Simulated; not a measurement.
# Timings for EuGa4: PBE and r²SCAN

The system is a crystal of composition EuGa4. A relaxation of cell and atoms at the r²SCAN level (5 atoms, 14×14×14 k mesh) needed 4.9 min, on 4 threads of an AMD EPYC 7R43 (Zen 3). Every run below took under ten minutes.

Starting cell: 5 atoms, space group I4/mmm, edges of 6.172 Å, angles of 138.3°, 138.3° and 60.4°, 20.56 Å³ per atom. Relaxations of cell and atoms, computed with an electronic-structure code. Further output: populations and fields on a grid. Settings: a 14×14×14 k mesh; spin-polarised.
- PBE (plane waves to 420 eV with PAW): 3.1 min on 4 threads of an Arm Neoverse V2; relaxed volume 20.86 Å³/atom, no gap, net moment 6.90 μB
- r²SCAN (plane waves to 500 eV with PAW): 4.9 min on 4 threads of an AMD EPYC 7R43 (Zen 3); relaxed volume 20.17 Å³/atom, no gap, net moment 6.91 μB

No ratio is drawn from the two times, since the runs differ in hardware and settings.

The r²SCAN run was launched with `dft run input.yaml --threads 4 --pin off --max-ram 8192MiB --backend cpu --events-out ev --progress --plain --runs-dir out`.

Times are wall-clock times, each measured once on a host shared with other jobs, which makes it rough. The program was a development build of December 2026, and later builds may differ in speed. With spin, its times can include a search for a lower state. Some runs may not have reached the lowest state. Results belong to these settings; their convergence is not shown here.
